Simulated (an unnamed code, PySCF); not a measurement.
# C2H8SZn: results and run times by method

C2H8SZn has 12 atoms, and is taken here as neutral and with spin multiplicity 1. A run at the CCSD(T)/def2-TZVPP level (280 basis functions) took 2.4 min in the unnamed code, on 8 threads of an Arm Neoverse V2.

Neighbour distances: Zn–C 1.95 Å, S–H 1.34 Å, C–H 1.09 Å. No bond of normal length joins C2H6Zn and H2S, which come within 3.02 Å. The geometry need not be a minimum. Single points, computed with the unnamed code. Each run used 8 threads of an Arm Neoverse V2.

| Method | Basis | Energy (hartree) | Correlation energy (hartree) | HOMO–LUMO gap (eV) | Wall time | Notes |
| --- | --- | --- | --- | --- | --- | --- |
| BLYP-D4 | def2-TZVPP (280 functions) | −2258.69271 | – | – | 1.6 s |  |
| PBE-D4 | def2-TZVPP (280 functions) | −2258.09527 | – | – | 1.5 s |  |
| B97M-V | def2-TZVPP (280 functions) | −2258.19345 | – | – | 7.0 s |  |
| r²SCAN-D4 | def2-TZVPP (280 functions) | −2258.55729 | – | – | 3.0 s |  |
| HF | STO-3G (45 functions) | −2229.80066 | – | – | 0.35 s |  |
| B3LYP-D4 | def2-TZVPP (280 functions) | −2258.74294 | – | – | 1.9 s |  |
| PBE0-D4 | def2-TZVPP (280 functions) | −2258.16237 | – | 6.99 | 2.4 s |  |
| ωB97M-V | def2-TZVPP (280 functions) | −2258.46671 | – | – | 6.0 s |  |
| B2PLYP | def2-TZVPP (280 functions) | −2258.15857 | – | – | 3.8 s | 16 frozen orbitals |
| MP2 | def2-QZVPP (524 functions) | −2256.96428 | −1.15861 | – | 15 s | 16 frozen orbitals |
| RPA@PBE | def2-TZVPP (280 functions) | −2257.31491 | −1.63564 | – | 3.4 s | 16 frozen orbitals |
| CCSD(T) | def2-TZVPP (280 functions) | −2256.87395 | −1.12505 | – | 2.4 min | 16 frozen orbitals |

At the same numerical settings on the same kind of machine, B2PLYP/def2-TZVPP took about 2.5 times as long as PBE-D4/def2-TZVPP, RPA@PBE/def2-TZVPP about 2.3 times and CCSD(T)/def2-TZVPP about 97 times. No ratio to PBE-D4/def2-TZVPP is drawn for MP2/def2-QZVPP, since the runs differ in settings.

Another geometry was used too. Neighbour distances include: Zn–S 2.52 Å, Zn–C 1.95 to 2.12 Å, Zn–H 1.84 Å, S–H 1.34 to 1.62 Å. The geometry comes from a search for a transition state. Single points, run with PySCF 2.14.0. Settings: density fitting. Each run used 2 threads of an AMD EPYC 7R43 (Zen 3).

| Method | Basis | Energy (hartree) | Correlation energy (hartree) | HOMO–LUMO gap (eV) | Dipole (D) | Notes |
| --- | --- | --- | --- | --- | --- | --- |
| PBE-D4 | def2-TZVPP (280 functions) | −2258.06944 | – | 4.76 | 1.61 |  |
| r²SCAN-D4 | def2-TZVPP (280 functions) | −2258.52993 | – | 5.29 | 1.68 |  |
| PBE0-D4 | def2-TZVPP (280 functions) | −2258.13298 | – | 6.62 | 1.66 |  |
| B2PLYP | def2-TZVPP (280 functions) | −2258.12181 | – | – | – | 16 frozen orbitals |
| MP2 | def2-TZVPP (280 functions) | −2256.79597 | −1.09948 | – | – | 16 frozen orbitals |
| CCSD(T) | def2-TZVP (195 functions) | −2256.73041 | −1.03782 | – | – | 16 frozen orbitals |

The CCSD(T)/def2-TZVPP run was launched with `dft run in.yaml --threads 8 --pin off --events-out ev --progress --plain --max-ram 19148MiB`.

Each time is the wall time of a single run on a shared host, where other jobs can slow it. The times of the unnamed code are those of a development build of December 2026. Unless noted, its times include a search for a lower state from other starts. The results hold for the settings shown, and need not be converged.
